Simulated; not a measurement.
How long does CCSD(T) take for CH6OSn?

CH6OSn (SMILES O[CH2][SnH3]) has 9 atoms, and is taken here as neutral and with spin multiplicity 1. A run at the CCSD(T)/def2-TZVPP level (196 basis functions) needed 61 s, on 2 threads of an Intel Xeon at 2.6 GHz. Every run below took under five minutes.

Neighbour distances include: Sn–C 2.17 Å, C–O 1.41 Å, Sn–H 1.71 Å, O–H 0.96 Å. Single points, computed with an electronic-structure code. Settings: core potential. Hardware for each run: 2 threads of an Intel Xeon at 2.6 GHz.

Method     Basis                       Energy (hartree)  Correlation energy (hartree)  HOMO–LUMO gap (eV)  Dipole (D)  Wall time  Notes
LDA        def2-TZVPP (196 functions)  −329.95483        –                             5.14                –           1.1 s
BLYP-D4    def2-TZVPP (196 functions)  −331.15462        –                             5.11                –           1.8 s
B97M-V     def2-TZVPP (196 functions)  −331.22183        –                             5.66                –           6.5 s
r²SCAN-D4  def2-TZVPP (196 functions)  −331.25711        –                             5.92                1.15        3.4 s      also forces
HSE06-D4   def2-TZVPP (196 functions)  −331.10919        –                             6.50                –           2.8 s
PBE0-D4    def2-TZVPP (196 functions)  −331.11758        –                             7.26                –           2.5 s
ωB97X-V    def2-TZVPP (196 functions)  −331.18591        –                             11.29               –           7.0 s
PBE-QIDH   def2-TZVPP (196 functions)  −330.90161        –                             –                   –           4.5 s      6 frozen orbitals
MP2        def2-QZVPP (376 functions)  −330.58381        −1.00335                      –                   –           15 s       6 frozen orbitals
RPA@PBE    def2-TZVPP (196 functions)  −330.71681        −1.18885                      –                   –           5.0 s      6 frozen orbitals
CCSD(T)    def2-TZVPP (196 functions)  −330.38236        −0.80943                      –                   –           61 s       6 frozen orbitals

At the same numerical settings on the same kind of machine, PBE-QIDH/def2-TZVPP took about 4.1 times as long as LDA/def2-TZVPP, RPA@PBE/def2-TZVPP about 4.6 times and CCSD(T)/def2-TZVPP about 55 times. No ratio to LDA/def2-TZVPP is drawn for r²SCAN-D4/def2-TZVPP or MP2/def2-QZVPP, since the runs differ in settings.

The CCSD(T)/def2-TZVPP run was launched with:
    dft run in.yaml --threads 2 --pin off --events-out ev --progress --plain --max-ram 4352MiB

Each time is the wall time of a single run on a host shared with other jobs, which makes it rough. The times of the program are those of a development build of December 2026. Unless noted, its times include a search for a lower state from other starts. Results belong to these settings; their convergence is not shown here.
